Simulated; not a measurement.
# Si3H5F at 2 levels of theory: results, times and hardware

Si3H5F (SMILES F[SiH2][SiH2][SiH]) has 9 atoms, and is taken here as neutral and with spin multiplicity 1. A run at the r²SCAN-D4/def2-SVP level (93 basis functions) needed 4.2 s, on 1 thread of an Intel Xeon at 2.5 GHz (Skylake/Cascade Lake). Every run below took under ten seconds.

Neighbour distances: Si–Si 2.29 to 2.30 Å, Si–F 1.63 Å, Si–H 1.46 to 1.50 Å. Single points, computed with an electronic-structure code. Each run used 1 thread of an Intel Xeon at 2.5 GHz (Skylake/Cascade Lake).
- r²SCAN-D4 (def2-SVP, 93 functions; no search from other starts): 4.2 s; energy −970.81207 hartree
- HF (STO-3G, 37 functions): 0.45 s; energy −957.70405 hartree

No cost ratio is given, since the runs differ in settings.

The r²SCAN-D4/def2-SVP run was launched with `dft run input.yaml --threads 1 --pin off --max-ram 2610MiB --events-out events.jsonl --progress --plain --runs-dir runs`.

Times are wall-clock times, each measured once on a host shared with other jobs, which makes it rough. The times of the program are those of a development build of December 2026. Unless noted, its times include a search for a lower state from other starts. The results hold for the settings shown, and need not be converged.
